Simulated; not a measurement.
# C2H3PSn at 2 levels of theory: results, times and hardware

C2H3PSn (SMILES [CH2]1[CH]2[P]=[Sn]12) has 7 atoms, and is taken here as neutral and with spin multiplicity 3, which need not be its ground state. A run at the PBE0/def2-TZVPD level (200 basis functions) took 20 s, on 1 thread of an Arm Neoverse V2. Every run below took under a minute.

Neighbour distances include: Sn–P 2.46 Å, Sn–C 2.53 to 2.57 Å, C–P 1.81 Å, C–C 1.40 Å. Single point, computed with an electronic-structure code. Settings: def2-TZVPD (200 functions); unrestricted; core potential. PBE0 took 20 s on 1 thread of an Arm Neoverse V2. Result: energy −633.41801 hartree.

Another geometry was used too. Neighbour distances include: Sn–P 2.42 Å, Sn–C 2.40 to 2.50 Å, C–P 1.77 Å, C–C 1.41 Å. Single point, run with an electronic-structure code. Settings: def2-SVP (87 functions); unrestricted; no search from other starts; core potential. r²SCAN-D4 took 5.7 s on 1 thread of an Arm Neoverse V2. Result: energy −633.42588 hartree.

The PBE0/def2-TZVPD run was launched with `dft run input.yaml --threads 1 --pin off --max-ram 2610MiB --events-out events.jsonl --progress --plain --runs-dir runs`.

Each time is the wall time of a single run on a host shared with other jobs, which makes it rough. The program was a development build of December 2026, and later builds may differ in speed. Unless noted, its times include a search for a lower state from other starts. Results belong to these settings; their convergence is not shown here.
